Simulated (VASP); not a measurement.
# What PBE and r²SCAN cost for Os2Si2I

The system is a crystal of composition Os2Si2I. A run at the r²SCAN level (5 atoms, 8×8×8 k mesh) needed 7.3 min in VASP, with 1 MPI rank on an Intel Xeon Platinum 8488C (Sapphire Rapids).

Cell: 5 atoms, space group I4/mmm, edges of 4.366, 4.366 and 5.967 Å, angles of 68.5°, 68.5° and 90°, 19.47 Å³ per atom. Single point with forces, stress and fields on a grid, run with VASP 6.6.1. Settings: plane waves to 660 eV with PAW (I, Os, Si); an 8×8×8 k mesh; no spin polarisation. r²SCAN took 7.3 min with 1 MPI rank on an Intel Xeon Platinum 8488C (Sapphire Rapids). Result: no gap, pressure −14.9 GPa, largest force 0.577 eV/Å.

The forces show that the atoms are well away from equilibrium. The time of r²SCAN includes a first step with PBE, which took 1.9 min.

Another cell: 5 atoms, space group I4/mmm, edges of 4.452, 4.452 and 6.094 Å, angles of 68.6°, 68.6° and 90°, 20.68 Å³ per atom. Single point with forces, stress and populations, computed with VASP 6.6.1. Settings: plane waves to 600 eV with PAW (I, Os, Si); a 6×6×6 k mesh; noncollinear spin. PBE took 35 min with 1 MPI rank on an AMD EPYC (Zen 5). Result: no gap, pressure −19.5 GPa, largest force 2.015 eV/Å.

The forces show that the atoms are well away from equilibrium.

Each step of the r²SCAN run was launched with `mpirun -np 1 vasp_std > vasp.out`.

Each time is the wall time of a single run on a shared host, where other jobs can slow it. The results hold for the settings shown, and need not be converged.
